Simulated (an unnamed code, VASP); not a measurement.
KAsSe3 at 2 levels of theory: results, times and hardware

The system is a crystal of composition KAsSe3. A relaxation of cell and atoms at the r²SCAN+rVV10 level (10 atoms, 6×6×4 k mesh) needed 98 s in the unnamed code, on 4 threads of an Arm Neoverse V1.

Starting cell: 10 atoms, space group P6_3/mmc, edges of 6.710, 6.710 and 6.393 Å, angles of 90°, 90° and 120°, 24.92 Å³ per atom. Relaxation of cell and atoms, run with the unnamed code. Settings: plane waves to 500 eV with PAW; a 6×6×4 k mesh; no spin polarisation. r²SCAN+rVV10 took 98 s on 4 threads of an Arm Neoverse V1. Result: relaxed volume 25.94 Å³/atom, no gap.

The cell is the same as at the start above. Single point with forces, stress and fields on a grid, computed with VASP 6.6.1. Settings: plane waves to 500 eV with PAW (As, K_sv, Se); a 6×6×6 k mesh; no spin polarisation; PBEsol with 1 MPI rank on an AMD EPYC (Zen 5). Result: no gap, pressure 0.2 GPa, largest force 0.028 eV/Å.

The r²SCAN+rVV10 run was launched with:
    dft run input.yaml --threads 4 --pin off --max-ram 4608MiB --backend cpu --events-out ev --progress --plain --runs-dir out

Times are wall-clock times, each measured once on a shared host, where other jobs can slow it. The times of the unnamed code are those of a development build of December 2026. The results hold for the settings shown, and need not be converged.
